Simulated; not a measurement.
# What PBE and r²SCAN cost for MgCu3H6O6Cl2

The system is a crystal of composition MgCu3H6O6Cl2. A run at the r²SCAN level (18 atoms, 4×4×4 k mesh) took 69 s, on 2 threads of an Arm Neoverse V2. Every run below took under five minutes.

Cell: 18 atoms, space group P-3m1, edges of 6.273, 6.273 and 5.747 Å, angles of 90°, 90° and 120°, 10.88 Å³ per atom. Single points with forces, stress, populations and field gradients, computed with an electronic-structure code. Settings: a 4×4×4 k mesh; spin-polarised. Hardware for each run: 2 threads of an Arm Neoverse V2.
- PBE+U (plane waves to 420 eV with PAW; U = 6 eV on Cu): 65 s; gap 1.78 eV, pressure 1.6 GPa, largest force 0.128 eV/Å, net moment 1.00 μB
- r²SCAN (plane waves to 500 eV with PAW): 69 s; gap 1.29 eV, pressure −2.6 GPa, largest force 0.498 eV/Å, net moment 3.00 μB

No cost ratio is given, since the runs differ in settings.

The r²SCAN run was launched with `dft run input.yaml --threads 2 --pin off --max-ram 5120MiB --backend cpu --events-out ev --progress --plain --runs-dir out`.

Each time is the wall time of a single run on a host shared with other jobs, which makes it rough. The program was a development build of December 2026, and later builds may differ in speed. With spin, its times can include a search for a lower state. Gaps are read on the k mesh, which can miss the band edges. Results belong to these settings; their convergence is not shown here.
